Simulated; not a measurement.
# What PBE and r²SCAN cost for Ta2S3

The system is a crystal of composition Ta2S3. A run at the r²SCAN level (5 atoms, 12×12×4 k mesh) finished in 15 s, on 1 thread of an Intel Xeon 6975P-C (Granite Rapids).

Cell: 5 atoms, space group P-3m1, edges of 3.268, 3.268 and 10.962 Å, angles of 90°, 90° and 120°, 20.28 Å³ per atom. Single points with forces and stress, computed with an electronic-structure code. Settings: a 12×12×4 k mesh; no spin polarisation. Each run used 1 thread of an Intel Xeon 6975P-C (Granite Rapids).

| Method | Basis | Gap (eV) | Pressure (GPa) | Largest force (eV/Å) | Wall time | Notes |
| --- | --- | --- | --- | --- | --- | --- |
| PBE | PAW, 420 eV | none | 0.0 | 0.005 | 55 s | also bands on a path, DOS, Bader charges, populations and fields on a grid |
| r²SCAN | PAW, 500 eV | none | −1.3 | 0.244 | 15 s |  |

No cost ratio is given, since the runs differ in settings.

The r²SCAN run was launched with `dft run input.yaml --threads 1 --pin off --max-ram 2560MiB --backend cpu --events-out ev --progress --plain --runs-dir out`.

Times are wall-clock times, each measured once on a shared host, where other jobs can slow it. The times of the program are those of a development build of December 2026. Results belong to these settings; their convergence is not shown here.
